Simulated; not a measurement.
# What PBE and HSE06 cost for Zn26S27

The system is a supercell of composition Zn26S27 with a charge of −2 per cell. A run at the HSE06 level (53 atoms, 1×1×1 shifted k mesh) finished in 14 s, on one NVIDIA H100 GPU and 4 threads of an AMD EPYC 7R13 (Zen 3). Every run below took under a minute.

Cell: 53 atoms, edges of 11.548 Å, angles of 60°, 20.54 Å³ per atom. Single points with forces, run with an electronic-structure code. Settings: no spin polarisation. Each run used one NVIDIA H100 GPU and 4 threads of an AMD EPYC 7R13 (Zen 3).

| Method | Basis | k mesh | Gap (eV) | Largest force (eV/Å) | Wall time |
| --- | --- | --- | --- | --- | --- |
| PBE | PAW (an earlier set), 420 eV | 2×2×2 shifted | 2.29 | 0.109 | 2.9 s |
| r²SCAN | PAW (an earlier set), 500 eV | 1×1×1 shifted | 2.77 | 0.199 | 3.6 s |
| HSE06 | PAW (an earlier set), 420 eV | 1×1×1 shifted | 3.49 | 0.153 | 14 s |

No ratio to PBE is drawn for r²SCAN or HSE06, since the runs differ in settings.

Times are wall-clock times, each measured once on a host shared with other jobs, which makes it rough. Other jobs may have used the GPU too. The program was a development build of December 2026, and later builds may differ in speed. Gaps lie between the cell's highest filled and lowest empty level on the k mesh. Results belong to these settings; their convergence is not shown here.
